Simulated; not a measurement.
# C3H8F2O2Si at 3 levels of theory: results, times and hardware

C3H8F2O2Si (SMILES OCCCO[SiH](F)F) has 16 atoms, and is taken here as neutral and with spin multiplicity 1. A run at the CCSD(T)/def2-SVP level (156 basis functions) finished in 86 s, on 2 threads of an Intel Xeon at 2.7 GHz. Every run below took under five minutes.

Neighbour distances include: Si–F 1.61 Å, Si–O 1.64 Å, C–O 1.40 to 1.43 Å, C–C 1.51 to 1.52 Å. Single points, run with an electronic-structure code. Each one ran with 2 threads of an Intel Xeon at 2.7 GHz.

| Method | Basis | Energy (hartree) | Correlation energy (hartree) | Wall time | Notes |
| --- | --- | --- | --- | --- | --- |
| MP2 | def2-TZVPP (371 functions) | −757.80457 | −1.60657 | 22 s | 12 frozen orbitals |
| CCSD(T) | def2-SVP (156 functions) | −756.84858 | −1.34079 | 86 s | 12 frozen orbitals |

No ratio is drawn from the two times, since the runs differ in settings.

Another geometry was used too. Neighbour distances include: Si–F 1.59 to 1.60 Å, Si–O 1.59 Å, C–O 1.40 to 1.42 Å, C–C 1.53 Å. Single point, computed with an electronic-structure code. Settings: def2-SVP (156 functions); no search from other starts. r²SCAN-D4 took 3.9 s on 2 threads of an Intel Xeon at 2.7 GHz. Result: energy −758.20735 hartree, HOMO–LUMO gap 7.21 eV.

The CCSD(T)/def2-SVP run was launched with `dft run input.yaml --threads 2 --pin off --max-ram 5220MiB --events-out events.jsonl --progress --plain --runs-dir runs`.

Each time is the wall time of a single run on a shared host, where other jobs can slow it. The program was a development build of December 2026, and later builds may differ in speed. Unless noted, its times include a search for a lower state from other starts. Results belong to these settings; their convergence is not shown here.
